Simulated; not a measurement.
# How long does HSE06 take for Li63O33?

The system is a supercell of composition Li63O33 with a charge of −2 per cell. A run at the HSE06 level (96 atoms, 1×1×1 shifted k mesh) finished in 36 s, on one NVIDIA GB300 GPU and 8 threads of an Arm Neoverse V2. Every run below took under a minute.

Cell: 96 atoms, edges of 9.160 Å, angles of 90°, 8.01 Å³ per atom. Single point with forces, populations and analysis of states, run with an electronic-structure code. Settings: plane waves to 420 eV with PAW; a 1×1×1 shifted k mesh; spin-polarised; symmetry off. HSE06 took 36 s on one NVIDIA GB300 GPU and 8 threads of an Arm Neoverse V2. Result: gap 3.68 eV, largest force 0.240 eV/Å, net moment 1.00 μB.

Starting cell: 96 atoms, edges of 9.160 Å, angles of 90°, 8.01 Å³ per atom. Its atoms' positions may differ from those above. Relaxation of the atoms, run with an electronic-structure code. Further output: populations. Settings: plane waves to 420 eV with PAW; a 1×1×1 shifted k mesh; spin-polarised; symmetry off. PBEsol took 13 s on one NVIDIA GB300 GPU and 8 threads of an Arm Neoverse V2. Result: gap 1.29 eV, net moment 1.00 μB.

The HSE06 run was launched with `dft run in.yaml --threads 8 --pin off --max-ram 118750MiB --runs-dir r --events-out ev --progress --plain --backend cuda --devices 0,`.

Each time is the wall time of a single run on a shared host, where other jobs can slow it. Other jobs may have used the GPU too. The times of the program are those of a development build of December 2026. With spin, its times can include a search for a lower state. Gaps lie between the cell's highest filled and lowest empty level on the k mesh. Results belong to these settings; their convergence is not shown here.
